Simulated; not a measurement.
# C5H6BN: results and run times by method

C5H6BN (SMILES Bc1ccccn1) has 13 atoms, and is taken here as neutral and with spin multiplicity 1. A run at the CCSD(T)/def2-SVP level (128 basis functions) finished in 9.9 s, on 2 threads of an Intel Xeon 6975P-C (Granite Rapids). Every run below took under a minute.

Neighbour distances include: C–N 1.33 to 1.36 Å, C–C 1.39 to 1.41 Å, B–C 1.55 Å, C–H 1.09 to 1.10 Å. Single points, computed with an electronic-structure code. Hardware for each run: 2 threads of an Intel Xeon 6975P-C (Granite Rapids).

| Method | Basis | Energy (hartree) | Correlation energy (hartree) | Wall time | Notes |
| --- | --- | --- | --- | --- | --- |
| MP2 | def2-TZVPP (301 functions) | −273.11540 | −1.07572 | 7.8 s | 7 frozen orbitals |
| CCSD(T) | def2-SVP (128 functions) | −272.71082 | −0.96971 | 9.9 s | 7 frozen orbitals |

No cost ratio is given, since the runs differ in settings.

Another geometry was used too. Neighbour distances include: C–N 1.31 to 1.34 Å, C–C 1.38 to 1.40 Å, B–C 1.56 Å, C–H 1.08 Å. Single point, computed with an electronic-structure code. Settings: def2-SVP (128 functions); no search from other starts. r²SCAN-D4 took 1.3 s on 2 threads of an Intel Xeon 6975P-C (Granite Rapids). Result: energy −273.34343 hartree, HOMO–LUMO gap 2.96 eV.

The CCSD(T)/def2-SVP run was launched with `dft run input.yaml --threads 2 --pin off --max-ram 5220MiB --events-out events.jsonl --progress --plain --runs-dir runs`.

Each time is the wall time of a single run on a shared host, where other jobs can slow it. The program was a development build of December 2026, and later builds may differ in speed. Unless noted, its times include a search for a lower state from other starts. The results hold for the settings shown, and need not be converged.
